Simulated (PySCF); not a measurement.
# How long does PBE0 take for C5H2F3NS?

C5H2F3NS (SMILES FC(F)=C(F)c1cscn1) has 12 atoms, and is taken here as neutral and with spin multiplicity 1. An NMR calculation at the PBE0/pcSseg-1 level (187 basis functions) took 40 s in PySCF, on 1 thread of an Arm Neoverse V1.

Neighbour distances include: C–S 1.71 to 1.74 Å, C–F 1.32 to 1.35 Å, C–N 1.28 to 1.36 Å, C–C 1.34 to 1.45 Å. NMR calculations, computed with PySCF 2.14.0 (with in-house routines). Settings: pcSseg-1 (187 functions); density fitting. Hardware for each run: 1 thread of an Arm Neoverse V1.

| Method | Mean C shielding (ppm) | Mean H shielding (ppm) | HOMO–LUMO gap (eV) | Wall time | Notes |
| --- | --- | --- | --- | --- | --- |
| HCTH407 | 42.5 | 24.02 | 3.56 | 42 s |  |
| PBE0 | 39.8 | 23.84 | 5.43 | 40 s | also field gradients |

No ratio is drawn from the two times, since the runs differ in settings.

Times are wall-clock times, each measured once on a host shared with other jobs, which makes it rough. Results belong to these settings; their convergence is not shown here.
